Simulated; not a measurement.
# Cd5Se5 at 2 levels of theory: results, times and hardware

The system is an interface cell of composition Cd5Se5. A relaxation of the atoms and part of the cell at the r²SCAN level (10 atoms, 9×9×2 k mesh) finished in 77 s, on 4 threads of an Intel Xeon Platinum 8488C (Sapphire Rapids). Every run below took under five minutes.

Starting cell: 10 atoms, edges of 4.337, 4.337 and 17.707 Å, angles of 90°, 90° and 120°. Relaxation of the atoms and part of the cell, computed with an electronic-structure code. Further output: fields on a grid. Settings: plane waves to 500 eV with PAW (an earlier set); a 9×9×2 k mesh; no spin polarisation. r²SCAN took 77 s on 4 threads of an Intel Xeon Platinum 8488C (Sapphire Rapids). Result: gap 1.06 eV.

Another structure of this composition, at the start: 10 atoms, edges of 4.381, 4.381 and 17.887 Å, angles of 90°, 90° and 120°. Relaxation of the atoms and part of the cell, run with an electronic-structure code. Further output: fields on a grid. Settings: plane waves to 600 eV with PAW (an earlier set); a 9×9×2 k mesh; no spin polarisation. PBE took 71 s on 4 threads of an Intel Xeon 6975P-C (Granite Rapids). Result: gap 0.51 eV.

The r²SCAN run was launched with `dft run input.yaml --threads 4 --pin off --max-ram 10240MiB --backend cpu --events-out ev --progress --plain --runs-dir out`.

Each time is the wall time of a single run on a shared host, where other jobs can slow it. The program was a development build of December 2026, and later builds may differ in speed. Gaps lie between the cell's highest filled and lowest empty level on the k mesh. Results belong to these settings; their convergence is not shown here.
